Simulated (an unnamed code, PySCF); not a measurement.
# Timings for C3H8OSSi2: r²SCAN, CCSD(T) and more

C3H8OSSi2 (SMILES C#C[SiH](O[SiH3])SC) has 15 atoms, and is taken here as neutral and with spin multiplicity 1. A run at the CCSD(T)/def2-SVP level (150 basis functions) needed 30 s in the unnamed code, on 4 threads of an Arm Neoverse V1.

Neighbour distances include: Si–S 2.15 Å, C–S 1.84 Å, Si–O 1.67 to 1.69 Å, Si–C 1.84 Å. Single points, computed with the unnamed code. Each run used 4 threads of an Arm Neoverse V1.
- MP2 (def2-TZVPP, 362 functions; 19 frozen orbitals): 13 s; energy −1169.83269 hartree, correlation energy −1.13119 hartree
- CCSD(T) (def2-SVP, 150 functions; 19 frozen orbitals): 30 s; energy −1169.12405 hartree, correlation energy −1.00335 hartree

No ratio is drawn from the two times, since the runs differ in settings.

Another geometry was used too. Neighbour distances include: Si–S 2.15 Å, Si–O 1.61 to 1.63 Å, C–S 1.82 Å, Si–C 1.85 Å. TDDFT calculation with polarisability, computed with PySCF 2.14.0 (with in-house routines). Settings: def2-SVPD (222 functions); density fitting; PBE0 (6 singlets and 2 triplets). Result: lowest singlet excitation 4.90 eV, HOMO–LUMO gap 6.18 eV.

Another geometry was used too. Neighbour distances include: Si–S 2.15 Å, C–S 1.82 Å, Si–O 1.61 to 1.63 Å, Si–C 1.85 Å. Single point, run with the unnamed code. Settings: def2-SVP (150 functions); no search from other starts. r²SCAN-D4 took 2.3 s on 4 threads of an Arm Neoverse V1. Result: energy −1170.92549 hartree.

The CCSD(T)/def2-SVP run was launched with `dft run input.yaml --threads 4 --pin off --max-ram 7830MiB --events-out events.jsonl --progress --plain --runs-dir runs`.

Each time is the wall time of a single run on a shared host, where other jobs can slow it. The unnamed code was a development build of December 2026, and later builds may differ in speed. Unless noted, its times include a search for a lower state from other starts. Results belong to these settings; their convergence is not shown here.
